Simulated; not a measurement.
# C3H6GeO at 3 levels of theory: results, times and hardware

C3H6GeO (SMILES O=C=C[CH2][GeH3]) has 11 atoms, and is taken here as neutral and with spin multiplicity 1. A run at the CCSD(T)/def2-SVP level (118 basis functions) took 27 s, on 2 threads of an Intel Xeon at 2.7 GHz.

Neighbour distances include: Ge–C 1.99 Å, C–O 1.17 Å, C–C 1.32 to 1.51 Å, Ge–H 1.54 to 1.55 Å. Single points, computed with an electronic-structure code. Each one ran with 2 threads of an Intel Xeon at 2.7 GHz.

| Method | Basis | Energy (hartree) | Correlation energy (hartree) | Wall time | Notes |
| --- | --- | --- | --- | --- | --- |
| MP2 | def2-TZVPP (256 functions) | −2268.32968 | −0.97202 | 12 s | 13 frozen orbitals |
| CCSD(T) | def2-SVP (118 functions) | −2267.74726 | −0.87614 | 27 s | 13 frozen orbitals |

No cost ratio is given, since the runs differ in settings.

Another geometry was used too. Neighbour distances include: Ge–C 1.98 Å, C–O 1.17 Å, C–C 1.29 to 1.50 Å, Ge–H 1.49 to 1.50 Å. Single point, computed with an electronic-structure code. Settings: def2-SVP (118 functions); no search from other starts. r²SCAN-D4 took 2.5 s on 2 threads of an Intel Xeon at 2.7 GHz. Result: energy −2269.58840 hartree.

The CCSD(T)/def2-SVP run was launched with `dft run input.yaml --threads 2 --pin off --max-ram 4350MiB --events-out events.jsonl --progress --plain --runs-dir runs`.

Each time is the wall time of a single run on a host shared with other jobs, which makes it rough. The program was a development build of December 2026, and later builds may differ in speed. Unless noted, its times include a search for a lower state from other starts. Results belong to these settings; their convergence is not shown here.
